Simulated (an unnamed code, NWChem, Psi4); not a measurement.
# Timings for GeH3Cl: PBE, CCSD(T) and more

GeH3Cl (SMILES [Cl][GeH3]) has 5 atoms, and is taken here as neutral and with spin multiplicity 1. A run at the CCSD(T)/def2-TZVP level (103 basis functions) finished in 23 s in the unnamed code, on 1 thread of an Arm Neoverse V1.

Neighbour distances: Ge–Cl 2.16 Å, Ge–H 1.53 Å. Single points, run with the unnamed code.

| Method | Basis | Energy (hartree) | Correlation energy (hartree) | HOMO–LUMO gap (eV) | Wall time | Hardware | Notes |
| --- | --- | --- | --- | --- | --- | --- | --- |
| PBE | def2-TZVP (103 functions) | −2538.53654 | – | 6.19 | 5.7 s | 1 thread, Arm Neoverse V1 |  |
| revPBE | def2-TZVP (103 functions) | −2538.80336 | – | 6.26 | 5.7 s | 1 thread, Arm Neoverse V1 |  |
| r²SCAN | def2-TZVP (103 functions) | −2539.00799 | – | 6.89 | 12 s | 1 thread, Arm Neoverse V1 |  |
| HF | def2-TZVP (103 functions) | −2536.66236 | – | 15.13 | 2.9 s | 1 thread, Arm Neoverse V1 |  |
| B3LYP | def2-TZVP (103 functions) | −2539.11563 | – | 7.96 | 7.8 s | 1 thread, Arm Neoverse V1 |  |
| HSE06 | def2-TZVP (103 functions) | −2538.62553 | – | 7.72 | 8.1 s | 1 thread, Arm Neoverse V1 |  |
| ωB97M-V | def2-TZVP (103 functions) | −2538.89852 | – | 12.66 | 49 s | 1 thread, Arm Neoverse V1 |  |
| B2PLYP | def2-TZVP (103 functions) | −2538.54347 | – | – | 10 s | 1 thread, Arm Neoverse V1 | 14 frozen orbitals |
| MP2 | def2-TZVP (103 functions) | −2537.10246 | −0.44010 | – | 3.6 s | 1 thread, Arm Neoverse V1 | 14 frozen orbitals |
| RPA@PBE | def2-TZVP (103 functions) | −2537.35123 | −0.72966 | – | 11 s | 1 thread, Arm Neoverse V1 | 14 frozen orbitals |
| MRCISD+Q(6,6) | cc-pVDZ (60 functions) | −2536.91184 | – | – | 8.4 s | 1 thread, Arm Neoverse V2 |  |
| CCSD(T) | def2-TZVP (103 functions) | −2537.15012 | −0.48776 | – | 23 s | 1 thread, Arm Neoverse V1 | 14 frozen orbitals |

With matching settings and hardware, ωB97M-V/def2-TZVP took about 8.5 times as long as PBE/def2-TZVP, B2PLYP/def2-TZVP about 1.8 times and RPA@PBE/def2-TZVP about 1.8 times. No ratio to PBE/def2-TZVP is drawn for some of the others, since the runs differ in hardware or settings. MP2/def2-TZVP gives 90 % of the correlation energy of CCSD(T)/def2-TZVP.

Neighbour distances at the start: Ge–Cl 2.16 Å, Ge–H 1.53 Å. Geometry optimisations, computed with the unnamed code.

| Method | Basis | Energy (hartree) | Correlation energy (hartree) | Dipole (D) | Wall time | Hardware | Notes |
| --- | --- | --- | --- | --- | --- | --- | --- |
| PBE-D4 | def2-TZVPP (132 functions) | −2538.54036 | – | 1.91 | 9.8 s | 2 threads, Intel Xeon Platinum 8175M (Skylake) |  |
| r²SCAN-D4 | def2-TZVPP (132 functions) | −2539.00955 | – | 1.96 | 17 s | 2 threads, Intel Xeon Platinum 8175M (Skylake) |  |
| B3LYP-D4 | def2-TZVPP (132 functions) | −2539.12110 | – | 2.03 | 14 s | 2 threads, Intel Xeon Platinum 8175M (Skylake) |  |
| B2PLYP | def2-TZVPP (132 functions) | −2538.54810 | – | – | 43 s | 2 threads, Intel Xeon Platinum 8175M (Skylake) | 14 frozen orbitals |
| MP2 | def2-TZVPP (132 functions) | −2537.11672 | −0.45395 | – | 21 s | 2 threads, Intel Xeon Platinum 8175M (Skylake) | 14 frozen orbitals |
| CCSD(T) | cc-pV(T+d)Z | −2537.15813 | −0.44760 | – | 3.9 min | 8 threads, AMD EPYC (Zen 3) | 14 frozen orbitals |

No ratio to PBE-D4/def2-TZVPP is drawn for the higher levels, because of different hardware or settings or possibly different numbers of steps.

Neighbour distances: Ge–Cl 2.16 Å, Ge–H 1.53 Å. Single points, run with Psi4 1.11. Settings: def2-TZVP (103 functions).

| Method | Energy (hartree) | Correlation energy (hartree) | HOMO–LUMO gap (eV) | Dipole (D) | Hardware | Notes |
| --- | --- | --- | --- | --- | --- | --- |
| PBE | −2538.53654 | – | 6.19 | 1.85 | 1 thread, Intel Xeon Platinum 8375C (Ice Lake) |  |
| r²SCAN | −2539.00775 | – | 6.89 | 1.94 | 1 thread, Intel Xeon Platinum 8375C (Ice Lake) |  |
| HF | −2536.66236 | – | 15.13 | 2.15 | 1 thread, AMD EPYC (Zen 3) |  |
| B3LYP | −2539.11563 | – | 7.96 | 1.94 | 1 thread, Intel Xeon Gold 6455B (Sapphire Rapids) | also forces |
| B2PLYP | −2538.54346 | – | – | – | 1 thread, Intel Xeon Platinum 8259CL (Cascade Lake) | 14 frozen orbitals; density fitting for correlation |
| MP2 | −2537.10246 | −0.44010 | – | – | 1 thread, AMD EPYC (Zen 3) | 14 frozen orbitals |
| MP3 | −2537.12481 | −0.46245 | – | – | 1 thread, AMD EPYC 7R43 (Zen 3) | 14 frozen orbitals |
| CCSD(T) | −2537.15012 | −0.48776 | – | – | 1 thread, Intel Xeon Platinum 8259CL (Cascade Lake) | 14 frozen orbitals |

No ratio to PBE is drawn for the higher levels, since the runs differ in hardware or settings. MP2 gives 90 % of the correlation energy of CCSD(T).

The geometry is the same as just above. Single points, run with NWChem 7.3.0. Settings: def2-TZVP (103 functions).

| Method | Energy (hartree) | Correlation energy (hartree) | HOMO–LUMO gap (eV) | Dipole (D) | Hardware | Notes |
| --- | --- | --- | --- | --- | --- | --- |
| PBE | −2538.53654 | – | 6.19 | 1.85 | 1 thread, Intel Xeon Platinum 8375C (Ice Lake) | also forces |
| r²SCAN | −2539.00800 | – | 6.89 | 1.94 | 1 thread, Intel Xeon Platinum 8375C (Ice Lake) | also forces |
| HF | −2536.66236 | – | 15.13 | 2.15 | 1 thread, Intel Xeon Platinum 8259CL (Cascade Lake) | also forces |
| PBE0 | −2538.63319 | – | 8.50 | 1.97 | 1 thread, Intel Xeon Platinum 8375C (Ice Lake) | also forces |
| B2PLYP | −2538.54347 | – | – | – | 1 thread, AMD EPYC 7R13 (Zen 3) | 14 frozen orbitals |
| MP2 | −2537.10246 | −0.44010 | – | – | 1 thread, Intel Xeon 6975P-C (Granite Rapids) | 14 frozen orbitals; also forces |
| CCSD(T) | −2537.15012 | −0.48776 | – | – | 1 thread, Intel Xeon 6975P-C (Granite Rapids) | 14 frozen orbitals |

MP2 gives 90 % of the correlation energy of CCSD(T).

The CCSD(T)/def2-TZVP (unnamed code) run was launched with `dft run job.yaml --threads 1 --pin off --max-ram 3480MiB --events-out events.jsonl --progress --plain --runs-dir runs`.

Times are wall-clock times, each measured once on a shared host, where other jobs can slow it. The times of the unnamed code are those of a development build of December 2026. Unless noted, its times include a search for a lower state from other starts. The results hold for the settings shown, and need not be converged.
